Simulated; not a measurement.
# Ge2S2: results and run times by method

Ge2S2 has 4 atoms, and is taken here as neutral and with spin multiplicity 3, which need not be its ground state. A run at the PBE-QIDH/def2-TZVP level (170 basis functions) needed 16 s, on 4 threads of an Arm Neoverse V1, building on an earlier run.

Neighbour distances: Ge–S 2.25 Å. Single points, computed with an electronic-structure code. Settings: unrestricted; no search from other starts. Each run used 4 threads of an Arm Neoverse V1.

| Method | Basis | Energy (hartree) | Wall time | Notes |
| --- | --- | --- | --- | --- |
| PBE-D4 | def2-TZVP (170 functions) | −4949.52883 | 2.4 s | started from an earlier run |
| r²SCAN-D4 | def2-TZVP (170 functions) | −4950.40783 | 7.0 s | started from an earlier run |
| HF | STO-3G (54 functions) | −4889.86754 | 0.65 s |  |
| CAM-B3LYP-D4 | def2-TZVP (170 functions) | −4950.72177 | 8.5 s | started from an earlier run |
| PBE0-D4 | def2-TZVP (170 functions) | −4949.68051 | 5.5 s | started from an earlier run |
| PBE-QIDH | def2-TZVP (170 functions) | −4948.82629 | 16 s | 28 frozen orbitals; started from an earlier run |

No ratio to PBE-D4/def2-TZVP is drawn for the higher levels, because of a start from an earlier run.

The PBE-QIDH/def2-TZVP run was launched with `dft run in.yaml --threads 4 --pin off --events-out ev --progress --plain --max-ram 4787MiB`.

Times are wall-clock times, each measured once on a host shared with other jobs, which makes it rough. The times of the program are those of a development build of December 2026. Results belong to these settings; their convergence is not shown here.
